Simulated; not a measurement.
# CHGaPZn at 2 levels of theory: results, times and hardware

CHGaPZn (SMILES [P]1[CH]2[Zn][Ga]12) has 5 atoms, and is taken here as neutral and with spin multiplicity 2. A run at the CCSD(T)/def2-SVP level (100 basis functions) took 51 s, on 2 threads of an Intel Xeon Platinum 8259CL (Cascade Lake).

Neighbour distances include: Zn–Ga 2.59 Å, Ga–P 2.41 Å, Ga–C 2.35 Å, Zn–C 2.22 Å. Single points, computed with an electronic-structure code. Settings: unrestricted. Hardware for each run: 2 threads of an Intel Xeon Platinum 8259CL (Cascade Lake).

| Method | Basis | Energy (hartree) | Correlation energy (hartree) | Wall time | Notes |
| --- | --- | --- | --- | --- | --- |
| MP2 | def2-TZVPP (199 functions) | −4081.52267 | −1.32449 | 61 s | 20 frozen orbitals |
| CCSD(T) | def2-SVP (100 functions) | −4080.36614 | −0.82356 | 51 s | 20 frozen orbitals |

No cost ratio is given, since the runs differ in settings. ⟨S²⟩ of the unrestricted determinant reaches 1.00, against 0.75 for a pure spin state.

The CCSD(T)/def2-SVP run was launched with `dft run input.yaml --threads 2 --pin off --max-ram 4350MiB --events-out events.jsonl --progress --plain --runs-dir runs`.

Each time is the wall time of a single run on a shared host, where other jobs can slow it. The program was a development build of December 2026, and later builds may differ in speed. Unless noted, its times include a search for a lower state from other starts. The results hold for the settings shown, and need not be converged.
